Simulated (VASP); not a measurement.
# PuCl2 at 2 levels of theory: results, times and hardware

The system is a crystal of composition PuCl2. A run at the HSE06 level (3 atoms, 4×4×4 k mesh) needed 20 min in VASP, with 4 MPI ranks on an Intel Xeon Platinum 8559C (Emerald Rapids).

Cell: 3 atoms, space group P-3m1, edges of 4.418, 4.418 and 6.694 Å, angles of 90°, 90° and 120°, 37.72 Å³ per atom. Single points with forces, stress and populations, computed with VASP 6.6.1. Settings: spin-polarised.

| Method | Basis | k mesh | Gap (eV) | Pressure (GPa) | Largest force (eV/Å) | Net moment (μB) | Wall time | Hardware | Notes |
| --- | --- | --- | --- | --- | --- | --- | --- | --- | --- |
| PBE+U | PAW (Cl, Pu), 500 eV | 6×6×4 | 1.14 | −0.1 | 0.006 | 6.00 | 2.4 min | 1 MPI rank, Intel Xeon Platinum 8488C (Sapphire Rapids) | U = 4 eV on Pu |
| HSE06 | PAW (Cl, Pu), 450 eV | 4×4×4 | 0.88 | −1.1 | 0.175 | 6.00 | 20 min | 4 MPI ranks, Intel Xeon Platinum 8559C (Emerald Rapids) |  |

No ratio is drawn from the two times, since the runs differ in hardware and settings. The time of HSE06 includes a first step with PBE, which took 30 s.

Each step of the HSE06 run was launched with `mpirun -np 4 vasp_std > vasp.out`.

Each time is the wall time of a single run on a shared host, where other jobs can slow it. Gaps are read on the k mesh, which can miss the band edges. Some runs may not have reached the lowest state. The results hold for the settings shown, and need not be converged.
